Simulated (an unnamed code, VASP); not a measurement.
The cost of calculations on Ca

The system is a periodic cell of composition Ca. A run at the HSE06 level (2 atoms, 4×4×2 k mesh) needed 7.6 min in VASP, with 1 MPI rank on an Intel Xeon 6975P-C (Granite Rapids).

Cell: 2 atoms, edges of 3.926, 3.926 and 6.509 Å, angles of 90°, 90° and 119.7°, 43.57 Å³ per atom. Single points with forces and stress, computed with VASP 6.6.1. Settings: plane waves to 520 eV with PAW (Ca_sv); a 4×4×2 k mesh; no spin polarisation.

Method  Gap (eV)  Pressure (GPa)  Largest force (eV/Å)  Wall time  Hardware                                               Notes
PBE     none      −0.4            0.018                 17 s       1 MPI rank, Intel Xeon Platinum 8375C (Ice Lake)       also fields on a grid
r²SCAN  none      0.0             0.019                 81 s       1 MPI rank, Intel Xeon Platinum 8259CL (Cascade Lake)
HSE06   none      0.2             0.020                 7.6 min    1 MPI rank, Intel Xeon 6975P-C (Granite Rapids)        also fields on a grid

No ratio to PBE is drawn for r²SCAN or HSE06, since the runs differ in hardware and settings. The times of r²SCAN and HSE06 include a first step with PBE, which took 13 s and 9.0 s.

Starting cell: 2 atoms, space group P6_3/mmc, edges of 3.980, 3.980 and 6.520 Å, angles of 90°, 90° and 120°, 44.72 Å³ per atom. Relaxations of cell and atoms, run with the unnamed code. Settings: a 14×14×8 k mesh; no spin polarisation.

Method  Basis        Relaxed volume (Å³/atom)  Gap (eV)
LDA     PAW, 420 eV  38.36                     none
r²SCAN  PAW, 500 eV  43.38                     none

Each step of the HSE06 run was launched with:
    mpirun -np 1 vasp_std > vasp.out

Each time is the wall time of a single run on a host shared with other jobs, which makes it rough. The 4×4×2 mesh is coarse, and a denser one would cost more. Results belong to these settings; their convergence is not shown here.
